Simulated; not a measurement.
# What PBE and RPA@PBE cost for Ag2Te

Ag2Te has 3 atoms, and is taken here as neutral and with spin multiplicity 3, which need not be its ground state. A run at the RPA@PBE/def2-TZVP level (130 basis functions) needed 4.7 s, on 4 threads of an Arm Neoverse V2, building on an earlier run. Every run below took under a minute.

Neighbour distances: Ag–Te 2.74 Å, Ag–Ag 2.66 Å. Single points, run with an electronic-structure code. Settings: def2-TZVP (130 functions); unrestricted; no search from other starts; core potential; started from an earlier run. Each one ran with 4 threads of an Arm Neoverse V2.

| Method | Energy (hartree) | Correlation energy (hartree) | Wall time | Notes |
| --- | --- | --- | --- | --- |
| PBE-D4 | −562.06566 | – | 1.9 s |  |
| revPBE-D4 | −562.21045 | – | 2.3 s |  |
| r²SCAN-D4 | −562.24515 | – | 6.0 s |  |
| CAM-B3LYP-D4 | −561.96229 | – | 4.6 s |  |
| PBE0-D4 | −562.04093 | – | 3.2 s |  |
| ωB97X-V | −561.94850 | – | 21 s |  |
| MP2 | −560.67049 | −1.39015 | 2.4 s | 4 frozen orbitals |
| RPA@PBE | −561.01423 | −1.80768 | 4.7 s | 4 frozen orbitals |

No ratio to PBE-D4 is drawn for the higher levels, because of a start from an earlier run.

The RPA@PBE run was launched with `dft run in.yaml --threads 4 --pin off --events-out ev --progress --plain --max-ram 3916MiB`.

Each time is the wall time of a single run on a host shared with other jobs, which makes it rough. The times of the program are those of a development build of December 2026. The results hold for the settings shown, and need not be converged.
